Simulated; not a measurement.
# What PBE and r²SCAN cost for Ni27C18

The system is a slab of composition Ni27C18. A run at the r²SCAN+rVV10 level (45 atoms, 4×4×1 k mesh) needed 4.1 min, on 8 threads of an Intel Xeon Platinum 8259CL (Cascade Lake). Every run below took under five minutes.

Cell: 45 atoms, edges of 7.476, 7.476 and 23.189 Å, angles of 90°, 90° and 60°. Single points with forces and populations, run with an electronic-structure code. Settings: a 4×4×1 k mesh; spin-polarised. Each run used 8 threads of an Intel Xeon Platinum 8259CL (Cascade Lake).

| Method | Basis | Gap (eV) | Largest force (eV/Å) | Net moment (μB) | Wall time |
| --- | --- | --- | --- | --- | --- |
| PBE | PAW, 420 eV | none | 0.097 | 18.93 | 90 s |
| r²SCAN+rVV10 | PAW, 500 eV | none | 0.131 | 20.84 | 4.1 min |

No cost ratio is given, since the runs differ in settings.

The r²SCAN+rVV10 run was launched with `dft run input.yaml --threads 8 --pin off --max-ram 15360MiB --backend cpu --events-out ev --progress --plain --runs-dir out`.

Each time is the wall time of a single run on a host shared with other jobs, which makes it rough. The times of the program are those of a development build of December 2026. With spin, its times can include a search for a lower state. Some runs may not have reached the lowest state. The results hold for the settings shown, and need not be converged.
